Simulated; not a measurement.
# Timings for MgMo2Cd2Te2O12: PBE and r²SCAN

The system is a crystal of composition MgMo2Cd2Te2O12. A run at the r²SCAN level (19 atoms, 6×6×4 k mesh) finished in 12 min, on 2 threads of an Arm Neoverse V1.

Cell: 19 atoms, space group P-4, edges of 5.343, 5.343 and 10.393 Å, angles of 90°, 15.61 Å³ per atom. Single points with forces, stress, populations and field gradients, run with an electronic-structure code. Settings: a 6×6×4 k mesh; spin-polarised. Each run used 2 threads of an Arm Neoverse V1.

| Method | Basis | Gap (eV) | Pressure (GPa) | Largest force (eV/Å) | Net moment (μB) | Wall time | Notes |
| --- | --- | --- | --- | --- | --- | --- | --- |
| PBE | PAW, 420 eV | none | −2.5 | 1.057 | 0.00 | 9.8 min |  |
| r²SCAN | PAW, 500 eV | 0.07 | −6.6 | 1.243 | 2.00 | 12 min | also fields on a grid |

No ratio is drawn from the two times, since the runs differ in settings. The forces show that the atoms are well away from equilibrium.

The r²SCAN run was launched with `dft run input.yaml --threads 2 --pin off --max-ram 5120MiB --backend cpu --events-out ev --progress --plain --runs-dir out`.

Times are wall-clock times, each measured once on a shared host, where other jobs can slow it. The times of the program are those of a development build of December 2026. With spin, its times can include a search for a lower state. Gaps are read on the k mesh, which can miss the band edges. The results hold for the settings shown, and need not be converged.
